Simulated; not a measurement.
# What r²SCAN and PBE0 cost for C4H6N2O

C4H6N2O (SMILES OCc1ncc[nH]1) has 13 atoms, and is taken here as neutral and with spin multiplicity 3, which need not be its ground state. A run at the PBE0/def2-SVPD level (191 basis functions) took 14 s, on 2 threads of an Intel Xeon at 2.7 GHz.

Neighbour distances include: C–O 1.41 Å, C–N 1.31 to 1.37 Å, C–C 1.38 to 1.49 Å, O–H 0.96 Å. Single point, run with an electronic-structure code. Settings: def2-SVPD (191 functions); unrestricted. PBE0 took 14 s on 2 threads of an Intel Xeon at 2.7 GHz. Result: energy −339.98171 hartree.

Another geometry was used too. Neighbour distances include: C–O 1.41 Å, C–N 1.31 to 1.37 Å, C–C 1.36 to 1.49 Å, O–H 0.96 Å. Single point, computed with an electronic-structure code. Settings: def2-SVP (128 functions); unrestricted; no search from other starts. r²SCAN-D4 took 5.7 s on 2 threads of an Intel Xeon at 2.7 GHz. Result: energy −340.14558 hartree.

The PBE0/def2-SVPD run was launched with `dft run input.yaml --threads 2 --pin off --max-ram 4350MiB --events-out events.jsonl --progress --plain --runs-dir runs`.

Times are wall-clock times, each measured once on a host shared with other jobs, which makes it rough. The times of the program are those of a development build of December 2026. Unless noted, its times include a search for a lower state from other starts. The results hold for the settings shown, and need not be converged.
